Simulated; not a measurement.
# AlBSiH4O at 2 levels of theory: results, times and hardware

AlBSiH4O has 8 atoms, and is taken here as neutral and with spin multiplicity 1. A run at the r²SCAN-D4/def2-SVP level (84 basis functions) needed 1.5 s, on 2 threads of an Arm Neoverse V1. Every run below took under ten seconds.

Neighbour distances include: Si–O 1.69 Å, Al–O 1.68 Å, B–Si 1.94 Å, Al–B 2.47 Å. Single points, computed with an electronic-structure code. Hardware for each run: 2 threads of an Arm Neoverse V1.

| Method | Basis | Energy (hartree) | Wall time | Notes |
| --- | --- | --- | --- | --- |
| r²SCAN-D4 | def2-SVP (84 functions) | −634.02862 | 1.5 s | no search from other starts |
| HF | STO-3G (32 functions) | −625.16369 | 0.12 s |  |

No cost ratio is given, since the runs differ in settings.

The r²SCAN-D4/def2-SVP run was launched with `dft run input.yaml --threads 2 --pin off --max-ram 4350MiB --events-out events.jsonl --progress --plain --runs-dir runs`.

Times are wall-clock times, each measured once on a shared host, where other jobs can slow it. The times of the program are those of a development build of December 2026. Unless noted, its times include a search for a lower state from other starts. Results belong to these settings; their convergence is not shown here.
